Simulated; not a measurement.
What PBE and CCSD(T) cost for B4Si

B4Si has 5 atoms, and is taken here with a charge of +1 and with spin multiplicity 2. A run at the CCSD(T)/def2-TZVPP level (166 basis functions) needed 35 s, on 4 threads of an Arm Neoverse V2, building on an earlier run. Every run below took under a minute.

Neighbour distances: B–Si 1.93 to 1.96 Å, B–B 1.57 to 1.99 Å. Single points, computed with an electronic-structure code. Settings: unrestricted; no search from other starts; started from an earlier run. Each one ran with 4 threads of an Arm Neoverse V2.

Method     Basis                       Energy (hartree)  Correlation energy (hartree)  Wall time  Notes
PBE-D4     def2-TZVP (161 functions)   −388.09703        –                             1.9 s      also forces
B97M-V     def2-TZVP (161 functions)   −388.37966        –                             6.0 s
r²SCAN-D4  def2-TZVP (161 functions)   −388.29752        –                             4.3 s
LC-ωPBE    def2-TZVP (161 functions)   −388.14067        –                             5.5 s
PBE0-D4    def2-TZVP (161 functions)   −388.12537        –                             2.4 s
ωB97M-V    def2-TZVP (161 functions)   −388.32286        –                             7.0 s
MP2        def2-TZVP (161 functions)   −387.57595        −0.41014                      1.8 s      9 frozen orbitals
CCSD(T)    def2-TZVPP (166 functions)  −387.65384        −0.48799                      35 s       9 frozen orbitals

No ratio to PBE-D4/def2-TZVP is drawn for the higher levels, since the runs differ in settings. ⟨S²⟩ of the unrestricted determinant reaches 1.08, against 0.75 for a pure spin state. The T1 diagnostic reaches 0.061, so coupled cluster is less dependable here than usual.

The CCSD(T)/def2-TZVPP run was launched with:
    dft run in.yaml --threads 4 --pin off --events-out ev --progress --plain --max-ram 4787MiB

Each time is the wall time of a single run on a shared host, where other jobs can slow it. The program was a development build of December 2026, and later builds may differ in speed. Results belong to these settings; their convergence is not shown here.
